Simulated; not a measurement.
How long does CCSD(T) take for C3H5GeNSi?

C3H5GeNSi (SMILES C#[C][GeH2][SiH2]C#N) has 11 atoms, and is taken here as neutral and with spin multiplicity 1. A run at the CCSD(T)/def2-SVP level (131 basis functions) finished in 36 s, on 2 threads of an AMD EPYC 7R43 (Zen 3). Every run below took under a minute.

Neighbour distances include: Ge–Si 2.38 Å, Ge–C 1.90 Å, Si–C 1.86 Å, C–N 1.17 Å. Single points, computed with an electronic-structure code. Each run used 2 threads of an AMD EPYC 7R43 (Zen 3).

Method   Basis                       Energy (hartree)  Correlation energy (hartree)  Wall time  Notes
MP2      def2-TZVPP (284 functions)  −2536.29357       −1.01256                      14 s       18 frozen orbitals
CCSD(T)  def2-SVP (131 functions)    −2535.64043       −0.92520                      36 s       18 frozen orbitals

No ratio is drawn from the two times, since the runs differ in settings.

Another geometry was used too. Neighbour distances include: Ge–Si 2.35 Å, Ge–C 1.90 Å, Si–C 1.87 Å, C–N 1.15 Å. Single point, computed with an electronic-structure code. Settings: def2-SVP (131 functions); no search from other starts. r²SCAN-D4 took 4.2 s on 2 threads of an AMD EPYC 7R43 (Zen 3). Result: energy −2537.87115 hartree, HOMO–LUMO gap 5.76 eV.

The CCSD(T)/def2-SVP run was launched with:
    dft run input.yaml --threads 2 --pin off --max-ram 5220MiB --events-out events.jsonl --progress --plain --runs-dir runs

Times are wall-clock times, each measured once on a host shared with other jobs, which makes it rough. The times of the program are those of a development build of December 2026. Unless noted, its times include a search for a lower state from other starts. The results hold for the settings shown, and need not be converged.
